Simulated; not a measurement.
# The cost of calculations on Lu2ZrO4

The system is a crystal of composition Lu2ZrO4. A run at the r²SCAN level (7 atoms, 12×12×4 k mesh) took 48 s, on 1 thread of an Arm Neoverse V2. Every run below took under a minute.

Cell: 7 atoms, space group P-3m1, edges of 3.655, 3.655 and 8.818 Å, angles of 90°, 90° and 120°, 14.57 Å³ per atom. Single points with forces and stress, computed with an electronic-structure code. Settings: no spin polarisation. Each run used 1 thread of an Arm Neoverse V2.
- PBE (plane waves to 420 eV with PAW; 6×6×4 mesh): 8.8 s; no gap, pressure 0.0 GPa, largest force 0.033 eV/Å
- r²SCAN (plane waves to 500 eV with PAW; 12×12×4 mesh): 48 s; no gap, pressure −3.2 GPa, largest force 0.141 eV/Å

No cost ratio is given, since the runs differ in settings.

The r²SCAN run was launched with `dft run input.yaml --threads 1 --pin off --max-ram 2560MiB --backend cpu --events-out ev --progress --plain --runs-dir out`.

Each time is the wall time of a single run on a host shared with other jobs, which makes it rough. The program was a development build of December 2026, and later builds may differ in speed. Results belong to these settings; their convergence is not shown here.
